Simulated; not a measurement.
# NiAl16N16: results and run times by method

The system is a supercell of composition NiAl16N16. A run at the HSE06 level (33 atoms, 1×1×1 shifted k mesh) needed 18 s, on 8 threads of an Intel Xeon Platinum 8259CL (Cascade Lake).

Cell: 33 atoms, edges of 6.260, 6.260 and 10.035 Å, angles of 90°, 90° and 120°, 10.32 Å³ per atom. Single points with forces, computed with an electronic-structure code. Settings: no spin polarisation. Each one ran with 8 threads of an Intel Xeon Platinum 8259CL (Cascade Lake).
- LDA (plane waves to 420 eV with PAW (an earlier set); 1×1×1 shifted mesh): 2.1 s; gap 2.66 eV, largest force 0.357 eV/Å
- PBE (plane waves to 420 eV with PAW (an earlier set); 2×2×2 shifted mesh): 4.5 s; gap 2.42 eV, largest force 0.475 eV/Å
- r²SCAN (plane waves to 500 eV with PAW (an earlier set); 1×1×1 shifted mesh): 4.2 s; gap 2.97 eV, largest force 0.212 eV/Å
- HSE06 (plane waves to 420 eV with PAW (an earlier set); 1×1×1 shifted mesh): 18 s; gap 4.19 eV, largest force 0.237 eV/Å

At the same numerical settings on the same kind of machine, HSE06 took about 8.5 times as long as LDA. No ratio to LDA is drawn for r²SCAN, since the runs differ in settings. From LDA to HSE06 the gap goes from 2.66 to 4.19 eV.

The HSE06 run was launched with `dft run input.yaml --threads 8 --pin off --max-ram 18841MiB --backend cpu --events-out ev --progress --plain --runs-dir out`.

Times are wall-clock times, each measured once on a shared host, where other jobs can slow it. The program was a development build of December 2026, and later builds may differ in speed. Gaps lie between the cell's highest filled and lowest empty level on the k mesh. The 1×1×1 mesh is coarse, and a denser one would cost more. The results hold for the settings shown, and need not be converged.
